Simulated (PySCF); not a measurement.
# The cost of calculations on AlNH6

AlNH6 has 8 atoms, and is taken here as neutral and with spin multiplicity 1. A run at the CCSD(T)/def2-TZVPP level (157 basis functions) took 55 s in PySCF, on 2 threads of an Intel Xeon 6975P-C (Granite Rapids). Every run below took under a minute.

Neighbour distances: Al–N 1.90 Å, Al–H 1.58 to 1.81 Å, N–H 1.01 Å. The geometry comes from a search for a transition state. Single points, run with PySCF 2.14.0. Settings: def2-TZVPP (157 functions); density fitting. Each run used 2 threads of an Intel Xeon 6975P-C (Granite Rapids).

| Method | Energy (hartree) | Correlation energy (hartree) | HOMO–LUMO gap (eV) | Dipole (D) | Wall time | Notes |
| --- | --- | --- | --- | --- | --- | --- |
| PBE-D4 | −300.57021 | – | 5.04 | 2.49 | 4.2 s |  |
| SVWN5 | −299.23040 | – | 4.95 | 2.49 | 2.7 s |  |
| r²SCAN-D4 | −300.72367 | – | 5.76 | 2.54 | 6.9 s |  |
| B3LYP-D4 | −300.82292 | – | 6.65 | 2.44 | 3.9 s |  |
| PBE0-D4 | −300.59925 | – | 7.09 | 2.46 | 3.6 s |  |
| ωB97M-V | −300.71970 | – | 10.84 | 2.45 | 21 s |  |
| PBE-QIDH | −300.50060 | – | – | – | 3.6 s | 6 frozen orbitals |
| MP2 | −300.18943 | −0.35172 | – | – | 0.76 s | 6 frozen orbitals |
| CCSD(T) | −300.23235 | −0.39464 | – | – | 55 s | 6 frozen orbitals |

On like hardware and at like settings, ωB97M-V took about 4.9 times as long as PBE-D4, PBE-QIDH about 0.86 times and CCSD(T) about 13 times. A ratio under one can come from fewer iterations or a quieter host. No ratio to PBE-D4 is drawn for MP2, because of a very short run. MP2 gives 89 % of the correlation energy of CCSD(T).

The CCSD(T) run was launched with `python input.py`.

Times are wall-clock times, each measured once on a host shared with other jobs, which makes it rough. Results belong to these settings; their convergence is not shown here.
